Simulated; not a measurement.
# Timings for B17N17S: PBE, HSE06 and more

The system is a supercell of composition B17N17S with a charge of −2 per cell. A run at the HSE06 level (35 atoms, 1×1×1 shifted k mesh) needed 8.8 s, on 8 threads of an Intel Xeon at 2.6 GHz (Ice Lake), building on an earlier run.

Cell: 35 atoms, edges of 7.465, 7.465 and 6.495 Å, angles of 90°, 90° and 120°, 8.96 Å³ per atom. Single points with forces, computed with an electronic-structure code. Settings: a 1×1×1 shifted k mesh; no spin polarisation. Each run used 8 threads of an Intel Xeon at 2.6 GHz (Ice Lake).

| Method | Basis | Gap (eV) | Largest force (eV/Å) | Wall time | Notes |
| --- | --- | --- | --- | --- | --- |
| PBE | PAW (an earlier set), 550 eV | 2.52 | 0.015 | 3.0 s |  |
| r²SCAN | PAW (an earlier set), 500 eV | 2.97 | 0.375 | 2.8 s |  |
| HSE06 | PAW (an earlier set), 420 eV | 3.87 | 0.422 | 8.8 s | started from an earlier run; also populations and analysis of states |

No ratio to PBE is drawn for r²SCAN or HSE06, since the runs differ in settings.

The HSE06 run was launched with `dft run input.yaml --threads 8 --pin off --max-ram 18841MiB --backend cpu --events-out ev --progress --plain --runs-dir out`.

Times are wall-clock times, each measured once on a shared host, where other jobs can slow it. The times of the program are those of a development build of December 2026. Gaps lie between the cell's highest filled and lowest empty level on the k mesh. The 1×1×1 mesh is coarse, and a denser one would cost more. Results belong to these settings; their convergence is not shown here.
